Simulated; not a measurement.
# How long does HSE06 take for Zn2SnO4?

The system is a periodic cell of composition Zn2SnO4. A run at the HSE06 level (56 atoms, 1×1×1 shifted k mesh) took 13 s, on one NVIDIA H100 GPU and 2 threads of an AMD EPYC 7R13 (Zen 3). Every run below took under a minute.

Cell: 56 atoms, space group Imma, edges of 8.654, 8.654 and 8.672 Å, angles of 90°, 90° and 87.7°, 11.59 Å³ per atom. Single points with forces, computed with an electronic-structure code. Settings: plane waves to 420 eV with PAW (an earlier set); no spin polarisation. Each one ran with one NVIDIA H100 GPU and 2 threads of an AMD EPYC 7R13 (Zen 3).
- PBEsol (1×1×1 mesh): 1.6 s; gap 0.91 eV, largest force 0.085 eV/Å
- HSE06 (1×1×1 shifted mesh): 13 s; gap 3.93 eV, largest force 0.446 eV/Å

No cost ratio is given, since the runs differ in settings.

Times are wall-clock times, each measured once on a shared host, where other jobs can slow it. Other jobs may have used the GPU too. The times of the program are those of a development build of December 2026. Gaps are read on the k mesh, which can miss the band edges. The 1×1×1 mesh is coarse, and a denser one would cost more. Results belong to these settings; their convergence is not shown here.
